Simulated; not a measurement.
# CH4LiNSi at 6 levels of theory: results, times and hardware

CH4LiNSi has 8 atoms, and is taken here as neutral and with spin multiplicity 1. A run at the CCSD(T)/def2-TZVPP level (179 basis functions) needed 32 s, on 2 threads of an Arm Neoverse V1. Every run below took under a minute.

Neighbour distances include: Si–N 1.93 Å, Li–Si 2.55 Å, C–N 1.29 Å, Li–N 2.46 Å. Single points, computed with an electronic-structure code. Settings: def2-TZVPP (179 functions). Each run used 2 threads of an Arm Neoverse V1.

| Method | Energy (hartree) | Correlation energy (hartree) | HOMO–LUMO gap (eV) | Wall time | Notes |
| --- | --- | --- | --- | --- | --- |
| PBE-D4 | −391.98745 | – | – | 2.2 s |  |
| r²SCAN-D4 | −392.18565 | – | – | 4.2 s |  |
| B3LYP-D4 | −392.31965 | – | – | 2.8 s |  |
| PBE0-D4 | −392.02295 | – | 4.40 | 2.8 s |  |
| ωB97M-V | −392.20950 | – | – | 9.5 s |  |
| CCSD(T) | −391.62002 | −0.59261 | – | 32 s | 7 frozen orbitals |

At the same numerical settings on the same kind of machine, r²SCAN-D4 took about 1.9 times as long as PBE-D4, ωB97M-V about 4.4 times and CCSD(T) about 15 times.

The CCSD(T) run was launched with `dft run in.yaml --threads 2 --pin off --events-out ev --progress --plain --max-ram 4352MiB`.

Each time is the wall time of a single run on a host shared with other jobs, which makes it rough. The times of the program are those of a development build of December 2026. Unless noted, its times include a search for a lower state from other starts. The results hold for the settings shown, and need not be converged.
